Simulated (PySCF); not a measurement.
# CH3KP: results and run times by method

CH3KP has 6 atoms, and is taken here with a charge of +1 and with spin multiplicity 1. An NMR calculation at the PBE0/pcSseg-1 level (94 basis functions) needed 1.8 s in PySCF, on 1 thread of an AMD EPYC 9B45 (Zen 5). Every run below took under ten seconds.

Neighbour distances: K–P 3.31 Å, C–P 1.66 Å, P–H 1.42 Å, C–H 1.09 to 1.10 Å. NMR calculation, run with PySCF 2.14.0 (with in-house routines). Settings: pcSseg-1 (94 functions); density fitting. PBE0 took 1.8 s on 1 thread of an AMD EPYC 9B45 (Zen 5). Result: mean C shielding −25.3 ppm, mean H shielding 22.62 ppm, HOMO–LUMO gap 5.94 eV.

The geometry is the same as above. Single point, computed with PySCF 2.14.0 (with in-house routines). Settings: def2-TZVP (119 functions); density fitting. ωB97X-D3(BJ) took 1.4 s on 1 thread of an AMD EPYC 9B45 (Zen 5). Result: energy −981.04804 hartree, HOMO–LUMO gap 10.25 eV.

Each time is the wall time of a single run on a shared host, where other jobs can slow it. Results belong to these settings; their convergence is not shown here.
